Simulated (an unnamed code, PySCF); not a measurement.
# C4H11N

C4H11N (SMILES CC[N+](C)C) has 16 atoms, and is taken here with a charge of +1 and with spin multiplicity 2. A run at the ωB97X-D3(BJ)/def2-TZVP level (221 basis functions) finished in PySCF.

Neighbour distances: C–N 1.41 to 1.42 Å, C–C 1.51 Å, C–H 1.09 to 1.10 Å. Single points, computed with the unnamed code. Settings: unrestricted. Each run used 2 threads of an AMD EPYC (Zen 3).

| Method | Basis | Energy (hartree) | Wall time | Notes |
| --- | --- | --- | --- | --- |
| r²SCAN-D4 | def2-SVP (125 functions) | −213.21934 | 7.5 s | no search from other starts |
| HF | STO-3G (36 functions) | −209.58437 | 0.71 s |  |

No ratio is drawn from the two times, since the runs differ in settings.

Another geometry was used too. Neighbour distances: C–N 1.44 to 1.45 Å, C–C 1.53 Å, C–H 1.10 to 1.11 Å. Single point, computed with PySCF 2.14.0 (with in-house routines). Settings: def2-TZVP (221 functions); unrestricted; density fitting. ωB97X-D3(BJ) result: energy −213.68206 hartree.

The r²SCAN-D4/def2-SVP run was launched with `dft run input.yaml --threads 2 --pin off --max-ram 4350MiB --events-out events.jsonl --progress --plain --runs-dir runs`.

Times are wall-clock times, each measured once on a shared host, where other jobs can slow it. The unnamed code was a development build of December 2026, and later builds may differ in speed. Unless noted, its times include a search for a lower state from other starts. Results belong to these settings; their convergence is not shown here.
